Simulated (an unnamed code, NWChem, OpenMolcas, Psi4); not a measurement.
# What PBE and CCSD(T) cost for AlH2OCl

AlH2OCl (SMILES [OH][AlH][Cl]) has 5 atoms, and is taken here as neutral and with spin multiplicity 1. A run at the CCSD(T)/def2-SVP level (60 basis functions) took 1.2 s in the unnamed code, on 1 thread of an Intel Xeon at 2.7 GHz.

Neighbour distances: Al–Cl 2.10 Å, Al–O 1.68 Å, Al–H 1.56 Å, O–H 0.96 Å. Single points, computed with the unnamed code.

| Method | Basis | Energy (hartree) | Correlation energy (hartree) | Wall time | Hardware | Notes |
| --- | --- | --- | --- | --- | --- | --- |
| PBE-D4 | 6-31G* (57 functions) | −778.72217 | – | 3.9 s | 1 thread, Intel Xeon at 2.5 GHz (Skylake/Cascade Lake) |  |
| r²SCAN-D3(BJ) | 6-31G* (57 functions) | −779.04014 | – | 4.2 s | 1 thread, Intel Xeon at 2.5 GHz (Skylake/Cascade Lake) |  |
| HF | 6-31G* (57 functions) | −777.53350 | – | 1.9 s | 1 thread, Intel Xeon at 2.5 GHz (Skylake/Cascade Lake) |  |
| B3LYP | 6-31G* (57 functions) | −779.16976 | – | 3.6 s | 1 thread, Intel Xeon at 2.5 GHz (Skylake/Cascade Lake) |  |
| r²SCAN0 | 6-31G* (57 functions) | −779.02228 | – | 7.3 s | 1 thread, Intel Xeon at 2.5 GHz (Skylake/Cascade Lake) |  |
| ωB97M-V | 6-31G* (57 functions) | −779.07262 | – | 14 s | 1 thread, Intel Xeon at 2.5 GHz (Skylake/Cascade Lake) |  |
| B2PLYP | def2-SVP (60 functions) | −778.56122 | – | 1.6 s | 1 thread, Intel Xeon at 2.7 GHz | 11 frozen orbitals |
| MP2 | 6-31G* (57 functions) | −777.89425 | −0.36075 | 2.0 s | 1 thread, Intel Xeon at 2.5 GHz (Skylake/Cascade Lake) | 11 frozen orbitals |
| RPA@PBE | 6-31G* (57 functions) | −778.07878 | −0.57236 | 6.7 s | 1 thread, Intel Xeon at 2.5 GHz (Skylake/Cascade Lake) | 11 frozen orbitals |
| CCSD(T) | def2-SVP (60 functions) | −777.70602 | −0.41482 | 1.2 s | 1 thread, Intel Xeon at 2.7 GHz | 11 frozen orbitals |
| CCSDT | STO-3G (25 functions) | −768.80647 | −0.08858 | 0.20 s | 1 thread, AMD EPYC 9R45 (Zen 5) | 11 frozen orbitals |
| CCSDT(Q) | STO-3G (25 functions) | −768.80645 | −0.08856 | 0.22 s | 1 thread, AMD EPYC 9R45 (Zen 5) | 11 frozen orbitals |
| CCSDTQ | STO-3G (25 functions) | −768.80638 | −0.08848 | 4.2 s | 1 thread, AMD EPYC 9R45 (Zen 5) | 11 frozen orbitals |
| full CI | STO-3G (25 functions) | −768.80634 | – | 8.1 s | 1 thread, AMD EPYC 9R45 (Zen 5) | 11 frozen orbitals |

No ratio to PBE-D4/6-31G* is drawn for the higher levels, because of different hardware or settings or possibly different loads on the hosts. A busy host probably lengthened the runs of PBE-D4/6-31G*, r²SCAN0/6-31G* and RPA@PBE/6-31G*.

The geometry is the same as above. Single points, computed with OpenMolcas 26.06. Hardware for each run: 1 thread of an Arm Neoverse V2.

| Method | Basis | Energy (hartree) | Correlation energy (hartree) | HOMO–LUMO gap (eV) | Dipole (D) | Notes |
| --- | --- | --- | --- | --- | --- | --- |
| PBE | def2-SVP (60 functions) | −778.47919 | – | 6.15 | 1.05 | also forces |
| TPSS | 3-21G (39 functions) | −775.22802 | – | 6.20 | 1.78 | also forces |
| HF | def2-SVP (60 functions) | −777.29121 | – | 14.56 | 0.84 | also forces |
| PBE0 | def2-SVP (60 functions) | −778.54466 | – | 8.39 | 0.96 | also forces |
| MP2 | cc-pVDZ-DK (60 functions) | −779.85324 | −0.38577 | – | – | 11 frozen orbitals; sfX2C; also forces |
| CISD | ANO-L-MB (25 functions) | −777.47136 | −0.07888 | – | – | 11 frozen orbitals |
| CCSD(T) | 3-21G (39 functions) | −773.83115 | −0.21599 | – | – | 11 frozen orbitals |

The geometry is the same as above. Single points, computed with Psi4 1.11. Each one ran with 1 thread of an Intel Xeon 6975P-C (Granite Rapids).

| Method | Basis | Energy (hartree) | HOMO–LUMO gap (eV) | Dipole (D) | Notes |
| --- | --- | --- | --- | --- | --- |
| PBE | def2-TZVP (117 functions) | −778.82569 | 6.15 | 0.83 |  |
| M06-L | aug-cc-pVDZ (95 functions) | −779.17581 | 6.90 | 0.72 |  |
| PBE0 | aug-cc-pVDZ (95 functions) | −778.84260 | 8.23 | 0.69 |  |
| B2PLYP | aug-cc-pVDZ (95 functions) | −778.87284 | – | – | 11 frozen orbitals; density fitting for correlation |

The geometry is the same as above. Single points, run with NWChem 7.3.0.

| Method | Basis | Energy (hartree) | Correlation energy (hartree) | HOMO–LUMO gap (eV) | Dipole (D) | Hardware | Notes |
| --- | --- | --- | --- | --- | --- | --- | --- |
| PBE | def2-SVP (60 functions) | −778.47919 | – | 6.15 | 1.05 | 1 thread, AMD EPYC 9R45 (Zen 5) | also forces |
| MN15-L | def2-SVP (60 functions) | −778.66640 | – | 7.00 | 1.12 | 1 thread, Intel Xeon Platinum 8581C (Emerald Rapids) |  |
| HF | def2-SVP (60 functions) | −777.29121 | – | 14.56 | 0.84 | 1 thread, AMD EPYC 9R45 (Zen 5) | also forces |
| PBE0 | def2-SVP (60 functions) | −778.54466 | – | 8.39 | 0.96 | 1 thread, AMD EPYC 9R45 (Zen 5) | also forces |
| MP2 | cc-pVDZ (60 functions) | −777.95993 | −0.38534 | – | – | 1 thread, AMD EPYC 7R13 (Zen 3) | 11 frozen orbitals; also forces |
| CCSD(T) | 3-21G (39 functions) | −773.83115 | −0.21599 | – | – | 1 thread, AMD EPYC 9R45 (Zen 5) | 11 frozen orbitals |

The CCSD(T)/def2-SVP run was launched with `dft run in.yaml --threads 1 --pin off --max-ram 2610MiB --events-out events.jsonl --progress --plain --runs-dir runs`.

Each time is the wall time of a single run on a host shared with other jobs, which makes it rough. The unnamed code was a development build of December 2026, and later builds may differ in speed. Unless noted, its times include a search for a lower state from other starts. The results hold for the settings shown, and need not be converged.
